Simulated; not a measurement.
# Timings for P36: PBE, r²SCAN and more

The system is a sheet of composition P36. A run at the r²SCAN level (36 atoms, 9×7×1 k mesh) needed 2.4 min, on 8 threads of an Intel Xeon Platinum 8259CL (Cascade Lake).

Cell: 36 atoms, edges of 3.314, 4.376 and 111.886 Å, angles of 90°. Single points with analysis of states, run with an electronic-structure code. Settings: a 9×7×1 k mesh; no spin polarisation. Each one ran with 8 threads of an Intel Xeon Platinum 8259CL (Cascade Lake).
- LDA (plane waves to 420 eV with PAW): 56 s; no gap
- PBE (plane waves to 420 eV with PAW): 60 s; no gap
- r²SCAN (plane waves to 500 eV with PAW; also fields on a grid): 2.4 min; no gap

No ratio to PBE is drawn for r²SCAN, since the runs differ in settings.

The r²SCAN run was launched with `dft run input.yaml --threads 8 --pin off --max-ram 30720MiB --backend cpu --events-out ev --progress --plain --runs-dir out`.

Times are wall-clock times, each measured once on a shared host, where other jobs can slow it. The program was a development build of December 2026, and later builds may differ in speed. The results hold for the settings shown, and need not be converged.
